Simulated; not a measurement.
# How long does HSE06 take for Si16C15F?

The system is a supercell of composition Si16C15F. A run at the HSE06 level (32 atoms, 1×1×1 shifted k mesh) needed 33 s, on 8 threads of an Arm Neoverse V1, building on an earlier run. Every run below took under a minute.

Cell: 32 atoms, edges of 7.586 Å, angles of 109.5°, 10.50 Å³ per atom. Single points with forces, computed with an electronic-structure code. Settings: a 1×1×1 shifted k mesh; spin-polarised; total moment held. Each one ran with 8 threads of an Arm Neoverse V1.
- PBE (plane waves to 550 eV with PAW (an earlier set)): 6.1 s; gap 0.35 eV, largest force 0.013 eV/Å, net moment 1.00 μB
- r²SCAN (plane waves to 500 eV with PAW (an earlier set)): 10 s; gap 0.59 eV, largest force 0.395 eV/Å, net moment 1.00 μB
- HSE06 (plane waves to 420 eV with PAW (an earlier set); started from an earlier run; also populations, field gradients and analysis of states): 33 s; gap 1.04 eV, largest force 0.373 eV/Å, net moment 1.00 μB

No ratio to PBE is drawn for r²SCAN or HSE06, since the runs differ in settings. At one k point in this cell, the results of HSE06 may be off.

The HSE06 run was launched with `dft run input.yaml --threads 8 --pin off --max-ram 19783MiB --backend cpu --events-out ev --progress --plain --runs-dir out`.

Each time is the wall time of a single run on a shared host, where other jobs can slow it. The program was a development build of December 2026, and later builds may differ in speed. With spin, its times can include a search for a lower state. Gaps lie between the cell's highest filled and lowest empty level on the k mesh. The 1×1×1 mesh is coarse, and a denser one would cost more. The results hold for the settings shown, and need not be converged.
